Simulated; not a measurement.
SnNHO at 2 levels of theory: results, times and hardware

SnNHO (SMILES [N]1=[SnH][O]1) has 4 atoms, and is taken here as neutral and with spin multiplicity 1. A run at the r²SCAN-D4/def2-SVP level (59 basis functions) took 1.3 s, on 1 thread of an Arm Neoverse V1. Every run below took under ten seconds.

Neighbour distances: Sn–O 2.38 Å, Sn–N 2.21 Å, N–O 1.22 Å, Sn–H 1.84 Å. Single points, computed with an electronic-structure code. Each one ran with 1 thread of an Arm Neoverse V1.

Method     Basis                    Energy (hartree)  Wall time  Notes
r²SCAN-D4  def2-SVP (59 functions)  −344.67322        1.3 s      no search from other starts; core potential
HF         STO-3G (38 functions)    −6091.32955       0.46 s

No cost ratio is given, since the runs differ in settings.

The r²SCAN-D4/def2-SVP run was launched with:
    dft run input.yaml --threads 1 --pin off --max-ram 2610MiB --events-out events.jsonl --progress --plain --runs-dir runs

Times are wall-clock times, each measured once on a host shared with other jobs, which makes it rough. The times of the program are those of a development build of December 2026. Unless noted, its times include a search for a lower state from other starts. Results belong to these settings; their convergence is not shown here.
